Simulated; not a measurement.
# CH4AlClSi: results and run times by method

CH4AlClSi (SMILES C=[Si+][AlH2-][Cl]) has 8 atoms, and is taken here as neutral and with spin multiplicity 1. A run at the r²SCAN-D4/def2-SVP level (88 basis functions) needed 6.6 s, on 1 thread of an AMD EPYC (Zen 3).

Neighbour distances include: Al–Cl 2.05 Å, Al–Si 2.52 Å, Si–C 1.76 Å, Al–H 1.57 Å. Single points, computed with an electronic-structure code. Hardware for each run: 1 thread of an AMD EPYC (Zen 3).
- r²SCAN-D4 (def2-SVP, 88 functions; no search from other starts): 6.6 s; energy −1032.14008 hartree
- HF (STO-3G, 36 functions): 0.93 s; energy −1018.88086 hartree

No cost ratio is given, since the runs differ in settings.

The r²SCAN-D4/def2-SVP run was launched with `dft run input.yaml --threads 1 --pin off --max-ram 2610MiB --events-out events.jsonl --progress --plain --runs-dir runs`.

Each time is the wall time of a single run on a host shared with other jobs, which makes it rough. The program was a development build of December 2026, and later builds may differ in speed. Unless noted, its times include a search for a lower state from other starts. The results hold for the settings shown, and need not be converged.
